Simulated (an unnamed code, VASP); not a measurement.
What r²SCAN cost for BiS2

The system is a crystal of composition BiS2. A relaxation of cell and atoms at the r²SCAN+rVV10 level (6 atoms, 12×12×2 k mesh) needed 67 min in VASP, with 4 MPI ranks on a virtual AMD Turin.

Starting cell: 6 atoms, space group P6_3/mmc, edges of 3.898, 3.898 and 10.836 Å, angles of 90°, 90° and 120°, 23.77 Å³ per atom. Relaxation of cell and atoms, computed with VASP 6.6.1. Settings: plane waves to 600 eV with PAW (Bi_d, S); a 12×12×2 k mesh; no spin polarisation. r²SCAN+rVV10 took 67 min with 4 MPI ranks on a virtual AMD Turin. Result: relaxed volume 24.32 Å³/atom, no gap.

The time of r²SCAN+rVV10 includes a first step with PBE, which took 2.0 min. A busy host probably lengthened the run of r²SCAN+rVV10.

Starting cell: 6 atoms, space group P-3m1, edges of 2.936, 2.936 and 19.978 Å, angles of 90°, 90° and 120°, 24.85 Å³ per atom. Relaxation of cell and atoms, run with the unnamed code. Settings: plane waves to 420 eV with PAW; a 9×9×2 k mesh; no spin polarisation; PBEsol. Result: relaxed volume 23.77 Å³/atom, no gap.

Each step of the r²SCAN+rVV10 run was launched with:
    mpirun -np 4 vasp_std > vasp.out

Times are wall-clock times, each measured once on a host shared with other jobs, which makes it rough. The unnamed code was a development build of December 2026. Results belong to these settings; their convergence is not shown here.
